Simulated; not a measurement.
MgV2PbO2F8 at 2 levels of theory: results, times and hardware

The system is a periodic cell of composition MgV2PbO2F8. A run at the r²SCAN level (14 atoms, 4×4×3 k mesh) finished in 4.3 min, on 1 thread of an Arm Neoverse V2.

Cell: 14 atoms, space group P-1, edges of 5.471, 6.637 and 7.758 Å, angles of 104.9°, 95.6° and 113.8°, 17.33 Å³ per atom. Single points with forces, stress, populations and field gradients, run with an electronic-structure code. Settings: a 4×4×3 k mesh; spin-polarised. Each one ran with 1 thread of an Arm Neoverse V2.

Method  Basis        Gap (eV)  Pressure (GPa)  Largest force (eV/Å)  Net moment (μB)  Wall time  Notes
PBE     PAW, 420 eV  1.39      −0.1            0.007                 0.00             3.3 min    also fields on a grid
r²SCAN  PAW, 500 eV  1.97      −2.9            0.481                 2.00             4.3 min

No cost ratio is given, since the runs differ in settings.

The r²SCAN run was launched with:
    dft run input.yaml --threads 1 --pin off --max-ram 3072MiB --backend cpu --events-out ev --progress --plain --runs-dir out

Each time is the wall time of a single run on a host shared with other jobs, which makes it rough. The program was a development build of December 2026, and later builds may differ in speed. With spin, its times can include a search for a lower state. Gaps are read on the k mesh, which can miss the band edges. Results belong to these settings; their convergence is not shown here.
